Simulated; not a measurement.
# How long does CCSD(T) take for C2H5NOS?

C2H5NOS (SMILES N=C(S)CO) has 10 atoms, and is taken here as neutral and with spin multiplicity 1. A run at the CCSD(T)/def2-TZVPP level (236 basis functions) took 1.9 min, on 4 threads of an Arm Neoverse V1. Every run below took under five minutes.

Neighbour distances include: C–S 1.77 Å, C–O 1.41 Å, C–N 1.26 Å, C–C 1.51 Å. Single points, computed with an electronic-structure code. Each run used 4 threads of an Arm Neoverse V1.

| Method | Basis | Energy (hartree) | Correlation energy (hartree) | HOMO–LUMO gap (eV) | Dipole (D) | Wall time | Notes |
| --- | --- | --- | --- | --- | --- | --- | --- |
| PBE-D4 | def2-TZVPP (236 functions) | −607.06224 | – | 4.71 | 1.13 | 2.1 s | also forces |
| r²SCAN-D4 | def2-TZVPP (236 functions) | −607.32968 | – | 5.17 | 1.15 | 4.0 s | also forces |
| B3LYP-D4 | def2-TZVPP (236 functions) | −607.50087 | – | 6.44 | 1.12 | 3.7 s | also forces |
| PBE0-D4 | def2-TZVPP (236 functions) | −607.09838 | – | 6.92 | – | 2.4 s |  |
| ωB97X-V | def2-TZVPP (236 functions) | −607.34024 | – | 11.50 | – | 6.5 s |  |
| B2PLYP | def2-TZVPP (236 functions) | −607.17888 | – | – | – | 4.6 s | 9 frozen orbitals |
| MP2 | def2-QZVPP (448 functions) | −606.60404 | −1.02079 | – | – | 19 s | 9 frozen orbitals |
| CCSD(T) | def2-TZVPP (236 functions) | −606.59081 | −1.02829 | – | – | 1.9 min | 9 frozen orbitals |

With matching settings and hardware, r²SCAN-D4/def2-TZVPP took about 1.9 times as long as PBE-D4/def2-TZVPP, and B3LYP-D4/def2-TZVPP about 1.7 times. No ratio to PBE-D4/def2-TZVPP is drawn for the other higher levels, since the runs differ in settings.

The CCSD(T)/def2-TZVPP run was launched with `dft run in.yaml --threads 4 --pin off --events-out ev --progress --plain --max-ram 10444MiB`.

Times are wall-clock times, each measured once on a host shared with other jobs, which makes it rough. The program was a development build of December 2026, and later builds may differ in speed. Unless noted, its times include a search for a lower state from other starts. The results hold for the settings shown, and need not be converged.
